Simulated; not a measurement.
# How long does CCSD(T) take for C5H12AlB?

C5H12AlB (SMILES [AlH2][CH]1CBCCC1) has 19 atoms, and is taken here as neutral and with spin multiplicity 1. A run at the CCSD(T)/def2-SVP level (162 basis functions) took 44 s, on 4 threads of an Arm Neoverse V1. Every run below took under a minute.

Neighbour distances include: Al–C 1.99 Å, C–C 1.54 to 1.55 Å, B–C 1.57 Å, Al–H 1.61 Å. Single points, computed with an electronic-structure code. Each one ran with 4 threads of an Arm Neoverse V1.
- MP2 (def2-TZVPP, 396 functions; 11 frozen orbitals): 14 s; energy −464.02443 hartree, correlation energy −1.04284 hartree
- CCSD(T) (def2-SVP, 162 functions; 11 frozen orbitals): 44 s; energy −463.63784 hartree, correlation energy −0.97243 hartree

No ratio is drawn from the two times, since the runs differ in settings.

Another geometry was used too. Neighbour distances include: Al–C 2.01 Å, C–C 1.52 to 1.55 Å, B–C 1.57 Å, Al–H 1.55 to 1.56 Å. Single point, computed with an electronic-structure code. Settings: def2-SVP (162 functions); no search from other starts. r²SCAN-D4 took 2.7 s on 4 threads of an Arm Neoverse V1. Result: energy −464.59193 hartree.

The CCSD(T)/def2-SVP run was launched with `dft run input.yaml --threads 4 --pin off --max-ram 7830MiB --events-out events.jsonl --progress --plain --runs-dir runs`.

Times are wall-clock times, each measured once on a host shared with other jobs, which makes it rough. The times of the program are those of a development build of December 2026. Unless noted, its times include a search for a lower state from other starts. The results hold for the settings shown, and need not be converged.
